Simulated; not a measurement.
# C4H4BF: results and run times by method

C4H4BF (SMILES FB1C=CC=C1) has 10 atoms, and is taken here as neutral and with spin multiplicity 1. A run at the CCSD(T)/def2-SVP level (104 basis functions) took 25 s, on 2 threads of an AMD EPYC (Zen 3). Every run below took under a minute.

Neighbour distances: B–F 1.32 Å, C–C 1.35 to 1.51 Å, B–C 1.58 Å, C–H 1.09 Å. Single points, computed with an electronic-structure code. Hardware for each run: 2 threads of an AMD EPYC (Zen 3).
- MP2 (def2-TZVPP, 242 functions; 6 frozen orbitals): 21 s; energy −279.00998 hartree, correlation energy −0.95776 hartree
- CCSD(T) (def2-SVP, 104 functions; 6 frozen orbitals): 25 s; energy −278.57379 hartree, correlation energy −0.84201 hartree

No ratio is drawn from the two times, since the runs differ in settings.

Another geometry was used too. Neighbour distances: B–F 1.31 Å, C–C 1.34 to 1.49 Å, B–C 1.58 Å, C–H 1.08 Å. Single point, run with an electronic-structure code. Settings: def2-SVP (104 functions); no search from other starts. r²SCAN-D4 took 3.6 s on 2 threads of an AMD EPYC (Zen 3). Result: energy −279.16912 hartree, HOMO–LUMO gap 2.41 eV.

The CCSD(T)/def2-SVP run was launched with `dft run input.yaml --threads 2 --pin off --max-ram 5220MiB --events-out events.jsonl --progress --plain --runs-dir runs`.

Times are wall-clock times, each measured once on a shared host, where other jobs can slow it. The program was a development build of December 2026, and later builds may differ in speed. Unless noted, its times include a search for a lower state from other starts. Results belong to these settings; their convergence is not shown here.
